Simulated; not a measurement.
# The cost of calculations on CuSi2PNH9

CuSi2PNH9 has 14 atoms, and is taken here with a charge of −1 and with spin multiplicity 2. A run at the PBE0-D4/def2-TZVPD level (295 basis functions) took 2.9 min, on 4 threads of an AMD EPYC 7B13 (Zen 3). Every run below took under five minutes.

Neighbour distances include: Cu–P 2.18 Å, Cu–N 1.86 Å, Si–N 1.72 Å, P–H 1.42 Å. Single points, computed with an electronic-structure code. Settings: def2-TZVPD (295 functions); unrestricted; no search from other starts. Each run used 4 threads of an AMD EPYC 7B13 (Zen 3).

| Method | Energy (hartree) | Wall time | Notes |
| --- | --- | --- | --- |
| PBE-D4 | −2620.37111 | 19 s | started from an earlier run |
| r²SCAN-D4 | −2621.01790 | 56 s | started from an earlier run |
| PBE0-D4 | −2620.45235 | 2.9 min |  |

No ratio to PBE-D4 is drawn for r²SCAN-D4 or PBE0-D4, because of different settings or a start from an earlier run. The highest filled level lies above zero in at least one run, where the extra charge is then held only by the finite basis.

The PBE0-D4 run was launched with `dft run in.yaml --threads 4 --pin off --events-out ev --progress --plain --max-ram 4787MiB`.

Times are wall-clock times, each measured once on a shared host, where other jobs can slow it. The times of the program are those of a development build of December 2026. The results hold for the settings shown, and need not be converged.
